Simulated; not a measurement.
# The cost of calculations on Lu2YO4

The system is a crystal of composition Lu2YO4. A run at the r²SCAN level (14 atoms, 6×6×6 k mesh) needed 57 s, on 1 thread of an Arm Neoverse V2. Every run below took under a minute.

Cell: 14 atoms, space group Fd-3m, edges of 6.707 Å, angles of 60°, 15.24 Å³ per atom. Single points with forces and stress, run with an electronic-structure code. Settings: no spin polarisation. Each run used 1 thread of an Arm Neoverse V2.

| Method | Basis | k mesh | Gap (eV) | Pressure (GPa) | Largest force (eV/Å) | Wall time |
| --- | --- | --- | --- | --- | --- | --- |
| PBE | PAW, 420 eV | 4×4×4 | none | −0.1 | 0.001 | 16 s |
| r²SCAN | PAW, 500 eV | 6×6×6 | none | −3.0 | 0.167 | 57 s |

No ratio is drawn from the two times, since the runs differ in settings.

The r²SCAN run was launched with `dft run input.yaml --threads 1 --pin off --max-ram 2560MiB --backend cpu --events-out ev --progress --plain --runs-dir out`.

Each time is the wall time of a single run on a shared host, where other jobs can slow it. The times of the program are those of a development build of December 2026. The results hold for the settings shown, and need not be converged.
